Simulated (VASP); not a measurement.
# How long does r²SCAN take for SiSbSe?

The system is a crystal of composition SiSbSe. A run at the r²SCAN level (12 atoms, 6×6×6 k mesh) finished in 17 min in VASP, with 1 MPI rank on an Intel Xeon.

Cell: 12 atoms, space group P2_13, edges of 6.620 Å, angles of 90°, 24.17 Å³ per atom. Single points with forces and stress, run with VASP 6.6.1. Settings: a 6×6×6 k mesh; no spin polarisation. Hardware for each run: 1 MPI rank on an Intel Xeon.

| Method | Basis | Gap (eV) | Pressure (GPa) | Largest force (eV/Å) | Wall time | Notes |
| --- | --- | --- | --- | --- | --- | --- |
| PBE | PAW (Sb, Se, Si), 500 eV | none | 0.0 | 0.007 | 3.4 min |  |
| r²SCAN | PAW (Sb, Se, Si), 550 eV | none | −0.9 | 0.208 | 17 min | also fields on a grid |

No cost ratio is given, since the runs differ in settings. The time of r²SCAN includes a first step with PBE, which took 4.5 min.

Each step of the r²SCAN run was launched with `mpirun -np 1 vasp_std > vasp.out`.

Times are wall-clock times, each measured once on a host shared with other jobs, which makes it rough. The results hold for the settings shown, and need not be converged.
